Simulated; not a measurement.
The cost of calculations on C2H5FIn

C2H5FIn (SMILES FC[CH2][InH]) has 9 atoms, and is taken here as neutral and with spin multiplicity 2. A run at the CCSD(T)/def2-SVP level (93 basis functions) finished in 23 s, on 2 threads of an Arm Neoverse V2. Every run below took under a minute.

Neighbour distances include: In–C 2.25 Å, C–F 1.43 Å, C–C 1.50 Å, In–H 1.78 Å. Single points, run with an electronic-structure code. Settings: unrestricted; core potential. Each run used 2 threads of an Arm Neoverse V2.

Method   Basis                       Energy (hartree)  Correlation energy (hartree)  Dipole (D)  Wall time  Notes
PBE0     def2-TZVPD (215 functions)  −369.02595        –                             1.89        11 s       also forces
MP2      def2-TZVPP (213 functions)  −368.19140        −0.86867                      –           6.0 s      7 frozen orbitals
CCSD(T)  def2-SVP (93 functions)     −367.70389        −0.59878                      –           23 s       7 frozen orbitals

No ratio to PBE0/def2-TZVPD is drawn for MP2/def2-TZVPP or CCSD(T)/def2-SVP, since the runs differ in settings.

Another geometry was used too. Neighbour distances include: In–C 2.51 Å, C–F 1.41 Å, C–C 1.49 Å, In–H 2.11 Å. Single point, computed with an electronic-structure code. Settings: def2-SVP (93 functions); unrestricted; no search from other starts; core potential. r²SCAN-D4 took 3.9 s on 2 threads of an Arm Neoverse V2. Result: energy −368.96036 hartree.

The CCSD(T)/def2-SVP run was launched with:
    dft run input.yaml --threads 2 --pin off --max-ram 4350MiB --events-out events.jsonl --progress --plain --runs-dir runs

Times are wall-clock times, each measured once on a host shared with other jobs, which makes it rough. The times of the program are those of a development build of December 2026. Unless noted, its times include a search for a lower state from other starts. The results hold for the settings shown, and need not be converged.
